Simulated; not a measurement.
# BSiH2: results and run times by method

BSiH2 has 4 atoms, and is taken here as neutral and with spin multiplicity 6, which need not be its ground state. A run at the CCSDT(Q)/cc-pVTZ level (92 basis functions) finished in 28 s, on one NVIDIA H100 GPU and 2 threads of an AMD EPYC 7R13 (Zen 3).

Neighbour distances: B–Si 1.87 Å, Si–H 1.49 Å. Single points, computed with an electronic-structure code.

| Method | Basis | Energy (hartree) | Correlation energy (hartree) | Wall time | Hardware | Notes |
| --- | --- | --- | --- | --- | --- | --- |
| PBE | cc-pVTZ (92 functions) | −314.91958 | – | 14 s | 1 × NVIDIA H100 + 2 threads, AMD EPYC 7R13 (Zen 3) | unrestricted |
| r²SCAN | cc-pVTZ (92 functions) | −315.08443 | – | 12 s | 1 × NVIDIA H100 + 2 threads, AMD EPYC 7R13 (Zen 3) | unrestricted |
| HF | cc-pVTZ (92 functions) | −314.42727 | – | 1.4 s | 1 thread, AMD EPYC 7R13 (Zen 3) | unrestricted |
| B3LYP | cc-pVTZ (92 functions) | −315.12297 | – | 12 s | 1 × NVIDIA H100 + 2 threads, AMD EPYC 7R13 (Zen 3) | unrestricted |
| PBE0 | cc-pVTZ (92 functions) | −314.95390 | – | 12 s | 1 × NVIDIA H100 + 2 threads, AMD EPYC 7R13 (Zen 3) | unrestricted |
| ωB97M-V | cc-pVTZ (92 functions) | −315.04992 | – | 20 s | 1 × NVIDIA H100 + 2 threads, AMD EPYC 7R13 (Zen 3) | unrestricted |
| B2PLYP | cc-pVTZ (92 functions) | −314.94407 | – | 9.0 s | 1 × NVIDIA H100 + 2 threads, AMD EPYC 7R13 (Zen 3) | 6 frozen orbitals; unrestricted |
| RPA@PBE | cc-pVTZ (92 functions) | −314.72494 | −0.32792 | 11 s | 1 × NVIDIA H100 + 2 threads, AMD EPYC 7R13 (Zen 3) | 6 frozen orbitals; unrestricted |
| FIC-NEVPT4(SD)(5,8) | 6-31G (26 functions) | −314.39621 | – | 2.1 s | 1 thread, Intel Xeon Platinum 8488C (Sapphire Rapids) | frozen core; restricted open-shell |
| CCSD(T) | cc-pVTZ (92 functions) | −314.58747 | −0.16019 | 13 s | 1 × NVIDIA H100 + 2 threads, AMD EPYC 7R13 (Zen 3) | 6 frozen orbitals; unrestricted |
| CCSD(T) | def2-QZVPP (187 functions) | −314.60410 | −0.16817 | 83 s | 4 threads, Arm Neoverse V2 | 6 frozen orbitals; unrestricted |
| CCSDT(Q) | cc-pVTZ (92 functions) | −314.58934 | −0.16207 | 28 s | 1 × NVIDIA H100 + 2 threads, AMD EPYC 7R13 (Zen 3) | 6 frozen orbitals; unrestricted |
| CCSDTQ | cc-pVDZ (42 functions) | −314.53981 | −0.13634 | 36 s | 1 × NVIDIA H100 + 2 threads, AMD EPYC 7R13 (Zen 3) | 6 frozen orbitals; restricted open-shell |
| full CI | 6-31G (26 functions) | −314.40234 | – | 94 s | 1 thread, Intel Xeon Platinum 8488C (Sapphire Rapids) | 6 frozen orbitals; restricted open-shell |

No ratio to PBE/cc-pVTZ is drawn for the higher levels, because of different hardware or settings or searches for a lower state. CCSDT(Q)/cc-pVTZ lies 1.87 millihartree below CCSD(T)/cc-pVTZ.

The CCSDT(Q)/cc-pVTZ run was launched with `dft run in.yaml --threads 2 --pin off --events-out ev --progress --plain --max-ram 24576MiB --backend cuda --devices 0, --max-vram 18GiB`.

Times are wall-clock times, each measured once on a host shared with other jobs, which makes it rough. Other jobs may have used the GPU too. The program was a development build of December 2026, and later builds may differ in speed. Unless noted, its times include a search for a lower state from other starts. Results belong to these settings; their convergence is not shown here.
